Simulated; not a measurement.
# How long does r²SCAN take for CdGeP2?

The system is a crystal of composition CdGeP2. A relaxation of cell and atoms at the r²SCAN level (8 atoms, 8×8×8 k mesh) took 5.0 min, on 1 thread of an Arm Neoverse V2. Every run below took under ten minutes.

Starting cell: 8 atoms, space group I-42d, edges of 6.785 Å, angles of 129.8°, 129.8° and 73.7°, 22.48 Å³ per atom. Relaxations of cell and atoms, computed with an electronic-structure code. Settings: an 8×8×8 k mesh; no spin polarisation.
- PBE (plane waves to 420 eV with PAW): 4.0 min on 1 thread of an Arm Neoverse V1; relaxed volume 23.09 Å³/atom, gap 0.63 eV
- r²SCAN (plane waves to 500 eV with PAW): 5.0 min on 1 thread of an Arm Neoverse V2; relaxed volume 22.45 Å³/atom, gap 1.25 eV

No cost ratio is given, since the runs differ in hardware and settings.

The r²SCAN run was launched with `dft run input.yaml --threads 1 --pin off --max-ram 2560MiB --backend cpu --events-out ev --progress --plain --runs-dir out`.

Each time is the wall time of a single run on a shared host, where other jobs can slow it. The times of the program are those of a development build of December 2026. Gaps are read on the k mesh, which can miss the band edges. The results hold for the settings shown, and need not be converged.
